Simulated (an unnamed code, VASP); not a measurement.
# Timings for CsSnBr3: PBE, G₀W₀@PBE and more

The system is a crystal of composition CsSnBr3. A run at the G₀W₀@PBE level (5 atoms, 2×2×2 k mesh) finished in 9.1 s in the unnamed code, on one NVIDIA H100 GPU and 2 threads of an AMD EPYC 7R13 (Zen 3).

Cell: 5 atoms, space group Pm-3m, edges of 5.839 Å, angles of 90°, 39.81 Å³ per atom. Single points, computed with the unnamed code. Settings: no spin polarisation.

| Method | Basis | k mesh | Gap (eV) | Pressure (GPa) | Wall time | Hardware | Notes |
| --- | --- | --- | --- | --- | --- | --- | --- |
| PBE | PAW, 420 eV | 5×5×5 | 1.88 | 0.5 | 5.0 s | 2 threads, Intel Xeon Platinum 8488C (Sapphire Rapids) | also forces, stress, bands on a path and fields on a grid |
| PBEsol | PAW (an earlier set), 420 eV | 3×3×3 | 3.23 | −1.2 | 1.6 s | 2 threads, Intel Xeon Platinum 8488C (Sapphire Rapids) | also forces, stress, populations and field gradients |
| r²SCAN | PAW, 500 eV | 5×5×5 | 2.05 | −0.2 | 18 s | 2 threads, Intel Xeon Platinum 8488C (Sapphire Rapids) | also forces, stress, bands on a path and band characters |
| HSE06 | PAW (an earlier set), 420 eV | 3×3×3 | 3.83 | −0.2 | 22 s | 2 threads, Intel Xeon Platinum 8488C (Sapphire Rapids) | also forces, stress, populations and field gradients |
| HSE06 | PAW, 420 eV | 4×4×4 | 0.93 | 0.4 | 64 s | 1 × NVIDIA H100 + 2 threads, AMD EPYC 7R13 (Zen 3) | also forces, stress and bands on a path |
| PBE0 | PAW, 420 eV | 4×4×4 | 1.52 | 0.4 | 88 s | 1 × NVIDIA H100 + 2 threads, AMD EPYC 7R13 (Zen 3) | also forces, stress and bands on a path |
| G₀W₀@HSE06 | PAW, 420 eV | 2×2×2 | 1.37 | – | 23 s | 1 × NVIDIA H100 + 2 threads, AMD EPYC 7R13 (Zen 3) | 452 empty bands; screening to 100 eV; contour deformation |
| G₀W₀@PBE | PAW, 420 eV | 2×2×2 | 1.16 | – | 9.1 s | 1 × NVIDIA H100 + 2 threads, AMD EPYC 7R13 (Zen 3) | 1001 empty bands; screening to 170 eV; contour deformation |

With matching settings and hardware, HSE06 (CPU) took about 14 times as long as PBEsol. No ratio to PBEsol is drawn for the other higher levels, since the runs differ in hardware or settings. The gap is 0.60 eV wider with HSE06 (CPU) than with PBEsol. The 1.37 eV of G₀W₀@HSE06 is a quasiparticle gap; its starting point has 1.06 eV.

Another cell: 5 atoms, space group Pm-3m, edges of 5.796 Å, angles of 90°, 38.93 Å³ per atom. Single points, computed with VASP 6.6.1. Settings: no spin polarisation.

| Method | Basis | k mesh | Gap (eV) | Pressure (GPa) | Hardware |
| --- | --- | --- | --- | --- | --- |
| PBE | PAW (Br, Cs_sv, Sn_d), 500 eV | 6×6×6 | 0.38 | 1.1 | 1 MPI rank, Intel Xeon Platinum 8259CL (Cascade Lake) |
| r²SCAN | PAW (Br, Cs_sv, Sn_d), 550 eV | 4×4×4 | 0.55 | 0.6 | 1 × NVIDIA H100 + 1 MPI rank, AMD EPYC 7R13 (Zen 3) |
| HF | PAW (Br, Cs_sv, Sn_d), 400 eV | 2×2×2 | 6.33 | 4.5 | 1 × NVIDIA H100 + 1 MPI rank, AMD EPYC 7R13 (Zen 3) |
| PBE0 | PAW (Br, Cs_sv, Sn_d), 400 eV | 4×4×4 | 1.42 | 0.8 | 1 × NVIDIA H100 + 1 MPI rank, AMD EPYC 7R13 (Zen 3) |

Starting cell: 5 atoms, space group Pm-3m, edges of 5.839 Å, angles of 90°, 39.81 Å³ per atom. Relaxations of cell and atoms, run with the unnamed code. Settings: a 5×5×5 k mesh; no spin polarisation.

| Method | Basis | Relaxed volume (Å³/atom) | Gap (eV) | Wall time | Hardware | Notes |
| --- | --- | --- | --- | --- | --- | --- |
| PBE-D4 | PAW, 420 eV | 39.24 | 1.85 | 3.8 s | 2 threads, Intel Xeon 6975P-C (Granite Rapids) |  |
| r²SCAN | PAW, 500 eV | 39.41 | 2.02 | 41 s | 2 threads, Intel Xeon at 2.5 GHz (Skylake/Cascade Lake) | also fields on a grid |

No cost ratio is given, since the runs differ in hardware and settings.

The r²SCAN (unnamed code, relaxation) run was launched with `dft run input.yaml --threads 2 --pin off --max-ram 5632MiB --backend cpu --events-out ev --progress --plain --runs-dir out`.

Each time is the wall time of a single run on a shared host, where other jobs can slow it. Other jobs may have used the GPU too. The times of the unnamed code are those of a development build of December 2026. Gaps are read on the k mesh, which can miss the band edges. The results hold for the settings shown, and need not be converged.
